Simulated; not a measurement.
# C4H6Br2N2Pd: results and run times by method

C4H6Br2N2Pd has 15 atoms, and is taken here with a charge of +1 and with spin multiplicity 2. A run at the PBE0-D4/def2-TZVP level (358 basis functions) needed 20 s, on 4 threads of an AMD EPYC 9R45 (Zen 5), building on an earlier run.

Neighbour distances include: Pd–Br 2.44 Å, Br–Br 2.85 Å, Pd–C 1.94 Å, C–N 1.16 to 1.41 Å. Single points, run with an electronic-structure code. Settings: def2-TZVP (358 functions); unrestricted; no search from other starts; core potential; started from an earlier run. Hardware for each run: 4 threads of an AMD EPYC 9R45 (Zen 5).
- PBE-D4: 6.0 s; energy −5540.59694 hartree
- PBE0-D4: 20 s; energy −5540.73494 hartree

No cost ratio is given, because of a start from an earlier run.

The PBE0-D4 run was launched with `dft run in.yaml --threads 4 --pin off --events-out ev --progress --plain --max-ram 8704MiB`.

Times are wall-clock times, each measured once on a host shared with other jobs, which makes it rough. The program was a development build of December 2026, and later builds may differ in speed. The results hold for the settings shown, and need not be converged.
